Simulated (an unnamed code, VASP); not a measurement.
Timings for CeRu2: PBE and more

The system is a crystal of composition CeRu2.

Cell: 6 atoms, space group Fd-3m, edges of 5.349 Å, angles of 60°, 18.03 Å³ per atom. Single points with populations, computed with VASP 6.6.1. Settings: plane waves to 500 eV with PAW (Ce, Ru_pv); a 6×6×6 k mesh; spin-polarised.

Method  Gap (eV)  Pressure (GPa)  Wall time  Hardware                                                Notes
PBE+U   none      1.2             3.6 min    1 MPI rank, Intel Xeon 6975P-C (Granite Rapids)         U = 5 eV on Ce
RPBE    none      3.0             7.8 min    1 MPI rank, Intel Xeon Platinum 8559C (Emerald Rapids)  also fields on a grid

No ratio is drawn from the two times, since the runs differ in hardware and settings.

Another cell: 6 atoms, space group Fd-3m, edges of 5.321 Å, angles of 60°, 17.75 Å³ per atom. Single point with forces and stress, computed with the unnamed code. Settings: plane waves to 500 eV with PAW; a 6×6×6 k mesh; no spin polarisation; r²SCAN. Result: no gap, pressure −0.3 GPa.

The r²SCAN run was launched with:
    dft run input.yaml --threads 4 --pin off --max-ram 7168MiB --backend cpu --events-out ev --progress --plain --runs-dir out

Times are wall-clock times, each measured once on a shared host, where other jobs can slow it. The unnamed code was a development build of December 2026. Some runs may not have reached the lowest state. The results hold for the settings shown, and need not be converged.
